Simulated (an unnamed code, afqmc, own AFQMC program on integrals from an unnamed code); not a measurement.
# What PBE and CCSDT(Q) cost for BI

BI has 2 atoms, and is taken here as neutral and with spin multiplicity 1. A run at the CCSDT(Q)/def2-TZVP level (81 basis functions) took 8.5 s in the unnamed code, on one NVIDIA H100 GPU and 1 thread of an AMD EPYC 7R13 (Zen 3).

Neighbour distances: B–I 2.13 Å. Single points, run with the unnamed code. Settings: core potential.

| Method | Basis | Energy (hartree) | Correlation energy (hartree) | Wall time | Hardware | Notes |
| --- | --- | --- | --- | --- | --- | --- |
| PBE | def2-TZVP (81 functions) | −322.42287 | – | 1.4 s | 1 thread, AMD EPYC 7R13 (Zen 3) | unrestricted |
| r²SCAN | def2-TZVP (81 functions) | −322.57107 | – | 6.0 s | 1 thread, AMD EPYC 7R13 (Zen 3) | unrestricted |
| HF | def2-TZVP (81 functions) | −321.27473 | – | 1.7 s | 1 × NVIDIA H100 + 1 thread, AMD EPYC 7R13 (Zen 3) | unrestricted |
| B3LYP | def2-TZVP (81 functions) | −322.57444 | – | 2.0 s | 1 thread, AMD EPYC 7R13 (Zen 3) | unrestricted |
| PBE0 | def2-TZVP (81 functions) | −322.44959 | – | 3.1 s | 1 thread, AMD EPYC 7R13 (Zen 3) | unrestricted |
| ωB97M-V | def2-TZVP (81 functions) | −322.44959 | – | 4.1 s | 1 thread, AMD EPYC 7R13 (Zen 3) | unrestricted |
| B2PLYP | def2-TZVP (81 functions) | −322.17576 | – | 5.0 s | 1 thread, AMD EPYC 7R13 (Zen 3) | 10 frozen orbitals; unrestricted |
| CCSD(T) | def2-TZVPP (81 functions) | −321.52313 | −0.25063 | 2.3 s | 1 × NVIDIA H100 + 1 thread, AMD EPYC 7R13 (Zen 3) | 10 frozen orbitals |
| CCSD(T) | def2-QZVPP (139 functions) | −321.54830 | −0.27398 | 2.5 s | 1 × NVIDIA H100 + 1 thread, AMD EPYC 7R13 (Zen 3) | 10 frozen orbitals |
| CCSDT(Q) | def2-TZVP (81 functions) | −321.52516 | −0.25042 | 8.5 s | 1 × NVIDIA H100 + 1 thread, AMD EPYC 7R13 (Zen 3) | 10 frozen orbitals; unrestricted |

No ratio to PBE/def2-TZVP is drawn for the higher levels, because of different hardware or settings or searches for a lower state. ⟨S²⟩ of the unrestricted determinant reaches 0.30, against 0.00 for a pure spin state. The T1 diagnostic reaches 0.083, so coupled cluster is less dependable here than usual.

The geometry is the same as above. Single point, computed with afqmc (an in-house AFQMC program). Settings: def2-TZVP (81 functions); unrestricted; 10 correlated electrons; integrals made beforehand. AFQMC/CISD (phaseless, with the CISD trial state; statistical error 0.18 millihartree) result: energy −321.52431 hartree.

Neighbour distances at the start: B–I 2.17 Å. Geometry optimisation, run with the unnamed code. Settings: def2-SVP (40 functions); core potential. PBE0 took 5.5 s on one NVIDIA H100 GPU and 1 thread of an AMD EPYC 7R13 (Zen 3). Result: energy −322.41209 hartree, dipole 1.45 D.

The CCSDT(Q)/def2-TZVP run was launched with `dft run in.yaml --threads 1 --pin off --events-out ev --progress --plain --max-ram 16896MiB --backend cuda --devices 0, --max-vram 18GiB`.

Times are wall-clock times, each measured once on a shared host, where other jobs can slow it. Other jobs may have used the GPU too. The times of the unnamed code are those of a development build of December 2026. Unless noted, its times include a search for a lower state from other starts. Results belong to these settings; their convergence is not shown here.
